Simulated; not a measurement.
The cost of calculations on ZrHO

ZrHO has 3 atoms, and is taken here as neutral and with spin multiplicity 2. A run at the CCSDT(Q)/def2-SVP level (50 basis functions) took 46 s, on 1 thread of an Intel Xeon 6975P-C (Granite Rapids). Every run below took under a minute.

Neighbour distances: Zr–O 1.86 Å, O–H 0.95 Å. Single points, computed with an electronic-structure code. Settings: core potential.

Method    Basis                       Energy (hartree)  Correlation energy (hartree)  Dipole (D)  Wall time  Hardware                                            Notes
PBE       def2-SVP (50 functions)     −122.68409        –                             –           12 s       1 thread, Intel Xeon 6975P-C (Granite Rapids)       unrestricted
revPBE    def2-SVP (50 functions)     −122.76835        –                             –           11 s       1 thread, Intel Xeon 6975P-C (Granite Rapids)       unrestricted
r²SCAN    def2-SVP (50 functions)     −122.73447        –                             0.67        29 s       1 thread, Intel Xeon 6975P-C (Granite Rapids)       unrestricted; also forces
HF        def2-SVP (50 functions)     −121.88871        –                             –           1.2 s      1 thread, Intel Xeon 6975P-C (Granite Rapids)       unrestricted
B3LYP     def2-SVP (50 functions)     −122.77269        –                             –           3.6 s      1 thread, Intel Xeon 6975P-C (Granite Rapids)       unrestricted
BHLYP     def2-SVP (50 functions)     −122.62945        –                             –           2.4 s      1 thread, Intel Xeon 6975P-C (Granite Rapids)       unrestricted
PBE0      def2-SVP (50 functions)     −122.65778        –                             0.98        4.5 s      1 thread, Intel Xeon 6975P-C (Granite Rapids)       unrestricted; also forces
B2PLYP    def2-SVP (50 functions)     −122.52928        –                             –           4.5 s      1 thread, Intel Xeon 6975P-C (Granite Rapids)       5 frozen orbitals; unrestricted
RPA@PBE   def2-SVP (50 functions)     −122.27141        −0.41832                      –           14 s       1 thread, Intel Xeon 6975P-C (Granite Rapids)       5 frozen orbitals; unrestricted
CCSD(T)   def2-SVP (50 functions)     −122.15949        −0.27078                      –           13 s       1 thread, Intel Xeon 6975P-C (Granite Rapids)       5 frozen orbitals; unrestricted; also forces
CCSD(T)   def2-TZVPP (101 functions)  −122.33547        −0.34745                      –           19 s       1 × NVIDIA H100 + 2 threads, AMD EPYC 7R13 (Zen 3)  5 frozen orbitals; restricted open-shell; also forces
CCSDT(Q)  def2-SVP (50 functions)     −122.16144        −0.27273                      –           46 s       1 thread, Intel Xeon 6975P-C (Granite Rapids)       5 frozen orbitals; unrestricted

No ratio to PBE/def2-SVP is drawn for the higher levels, because of different hardware or settings or searches for a lower state. ⟨S²⟩ of the unrestricted determinant reaches 1.33, against 0.75 for a pure spin state. CCSDT(Q)/def2-SVP lies 1.95 millihartree below CCSD(T)/def2-SVP. The T1 diagnostic reaches 0.077, so coupled cluster is less dependable here than usual.

Another geometry was used too. Neighbour distances: Zr–O 1.86 Å, O–H 0.97 Å. The geometry need not be a minimum. Single points, run with an electronic-structure code. Settings: def2-SVP (50 functions); core potential. Each run used 1 thread of an Intel Xeon 6975P-C (Granite Rapids).

Method  Energy (hartree)  Correlation energy (hartree)  Wall time  Notes
PBE     −122.68411        –                             46 s       unrestricted
MP2     −122.13318        −0.25454                      4.2 s      5 frozen orbitals; restricted open-shell; also forces

No ratio is drawn from the two times, since the runs differ in settings. ⟨S²⟩ of the unrestricted determinant reaches 1.08, against 0.75 for a pure spin state.

The CCSDT(Q)/def2-SVP run was launched with:
    dft run in.yaml --threads 1 --pin off --events-out ev --progress --plain --max-ram 2393MiB

Times are wall-clock times, each measured once on a shared host, where other jobs can slow it. Other jobs may have used the GPU too. The program was a development build of December 2026, and later builds may differ in speed. Unless noted, its times include a search for a lower state from other starts. Results belong to these settings; their convergence is not shown here.
